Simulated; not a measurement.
# What r²SCAN and CCSD(T) cost for C3H6N2SeSi

C3H6N2SeSi (SMILES [SiH3][Se]c1cn[nH]c1) has 13 atoms, and is taken here as neutral and with spin multiplicity 1. A run at the CCSD(T)/def2-SVP level (150 basis functions) finished in 43 s, on 4 threads of an Arm Neoverse V1. Every run below took under a minute.

Neighbour distances include: Si–Se 2.31 Å, C–Se 1.92 Å, N–N 1.34 Å, C–N 1.33 to 1.36 Å. Single points, computed with an electronic-structure code. Each run used 4 threads of an Arm Neoverse V1.

| Method | Basis | Energy (hartree) | Correlation energy (hartree) | Wall time | Notes |
| --- | --- | --- | --- | --- | --- |
| MP2 | def2-TZVPP (329 functions) | −2916.12731 | −1.27860 | 12 s | 19 frozen orbitals |
| CCSD(T) | def2-SVP (150 functions) | −2915.33180 | −1.13803 | 43 s | 19 frozen orbitals |

No cost ratio is given, since the runs differ in settings.

Another geometry was used too. Neighbour distances include: Si–Se 2.28 Å, C–Se 1.90 Å, N–N 1.33 Å, C–N 1.31 to 1.35 Å. Single point, run with an electronic-structure code. Settings: def2-SVP (150 functions); no search from other starts. r²SCAN-D4 took 2.2 s on 4 threads of an Arm Neoverse V1. Result: energy −2917.75769 hartree.

The CCSD(T)/def2-SVP run was launched with `dft run input.yaml --threads 4 --pin off --max-ram 7830MiB --events-out events.jsonl --progress --plain --runs-dir runs`.

Times are wall-clock times, each measured once on a shared host, where other jobs can slow it. The times of the program are those of a development build of December 2026. Unless noted, its times include a search for a lower state from other starts. The results hold for the settings shown, and need not be converged.
